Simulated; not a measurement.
# Timings for Cs2Br2: PBE, CCSD(T) and more

Cs2Br2 has 4 atoms, and is taken here with a charge of +1 and with spin multiplicity 2. A run at the CCSD(T)/def2-SVP level (112 basis functions) needed 48 s, on 4 threads of an Arm Neoverse V2, building on an earlier run. Every run below took under a minute.

Neighbour distances: Cs–Br 3.55 Å, Br–Br 2.97 Å. Single points, computed with an electronic-structure code. Settings: unrestricted; no search from other starts; core potential; started from an earlier run. Each run used 4 threads of an Arm Neoverse V2.

| Method | Basis | Energy (hartree) | Correlation energy (hartree) | Wall time | Notes |
| --- | --- | --- | --- | --- | --- |
| PBE-D4 | def2-TZVP (154 functions) | −5187.84548 | – | 4.9 s |  |
| B97M-V | def2-TZVP (154 functions) | −5187.70479 | – | 22 s |  |
| r²SCAN-D4 | def2-TZVP (154 functions) | −5188.60127 | – | 13 s | also forces |
| BHLYP-D4 | def2-TZVP (154 functions) | −5188.48214 | – | 7.5 s |  |
| LC-ωPBE | def2-TZVP (154 functions) | −5187.93761 | – | 6.5 s |  |
| PBE0-D4 | def2-TZVP (154 functions) | −5188.01018 | – | 7.0 s |  |
| B2PLYP | def2-TZVP (154 functions) | −5187.67526 | – | 9.0 s | 18 frozen orbitals |
| MP2 | def2-TZVP (154 functions) | −5185.30734 | −0.74993 | 4.0 s | 18 frozen orbitals |
| RPA@PBE | def2-TZVP (154 functions) | −5185.64675 | −1.12624 | 7.0 s | 18 frozen orbitals |
| CCSD(T) | def2-SVP (112 functions) | −5184.48709 | −0.55514 | 48 s | 18 frozen orbitals |

No ratio to PBE-D4/def2-TZVP is drawn for the higher levels, because of different settings or a start from an earlier run.

The CCSD(T)/def2-SVP run was launched with `dft run in.yaml --threads 4 --pin off --events-out ev --progress --plain --max-ram 3916MiB`.

Times are wall-clock times, each measured once on a shared host, where other jobs can slow it. The times of the program are those of a development build of December 2026. The results hold for the settings shown, and need not be converged.
